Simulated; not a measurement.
# The cost of calculations on Ge2As

The system is a crystal of composition Ge2As. A run at the r²SCAN level (6 atoms, 12×12×4 k mesh) took 89 s, on 1 thread of an Intel Xeon at 2.5 GHz (Skylake/Cascade Lake). Every run below took under ten minutes.

Cell: 6 atoms, space group P-3m1, edges of 3.907, 3.907 and 11.578 Å, angles of 90°, 90° and 120°, 25.51 Å³ per atom. Single points with forces and stress, computed with an electronic-structure code. Settings: a 12×12×4 k mesh; no spin polarisation. Hardware for each run: 1 thread of an Intel Xeon at 2.5 GHz (Skylake/Cascade Lake).

| Method | Basis | Gap (eV) | Pressure (GPa) | Largest force (eV/Å) | Wall time | Notes |
| --- | --- | --- | --- | --- | --- | --- |
| PBE | PAW, 420 eV | none | 0.0 | 0.002 | 5.5 min | also bands on a path, DOS, Bader charges, populations and fields on a grid |
| r²SCAN | PAW, 500 eV | 0.11 | −2.5 | 0.273 | 89 s |  |

No ratio is drawn from the two times, since the runs differ in settings.

The r²SCAN run was launched with `dft run input.yaml --threads 1 --pin off --max-ram 2560MiB --backend cpu --events-out ev --progress --plain --runs-dir out`.

Times are wall-clock times, each measured once on a shared host, where other jobs can slow it. The program was a development build of December 2026, and later builds may differ in speed. Gaps are read on the k mesh, which can miss the band edges. Results belong to these settings; their convergence is not shown here.
